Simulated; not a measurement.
# Timings for C3H7BBrF: HF and r²SCAN

C3H7BBrF (SMILES FBCCCBr) has 13 atoms, and is taken here as neutral and with spin multiplicity 1. A run at the r²SCAN-D4/def2-SVP level (137 basis functions) needed 6.3 s, on 2 threads of an AMD EPYC (Zen 3). Every run below took under ten seconds.

Neighbour distances include: C–Br 1.96 Å, B–F 1.31 Å, C–C 1.52 to 1.53 Å, B–C 1.58 Å. Single points, computed with an electronic-structure code. Hardware for each run: 2 threads of an AMD EPYC (Zen 3).
- r²SCAN-D4 (def2-SVP, 137 functions; no search from other starts): 6.3 s; energy −2816.79988 hartree
- HF (STO-3G, 50 functions): 0.99 s; energy −2783.44436 hartree

No ratio is drawn from the two times, since the runs differ in settings.

The r²SCAN-D4/def2-SVP run was launched with `dft run input.yaml --threads 2 --pin off --max-ram 4350MiB --events-out events.jsonl --progress --plain --runs-dir runs`.

Each time is the wall time of a single run on a shared host, where other jobs can slow it. The program was a development build of December 2026, and later builds may differ in speed. Unless noted, its times include a search for a lower state from other starts. The results hold for the settings shown, and need not be converged.
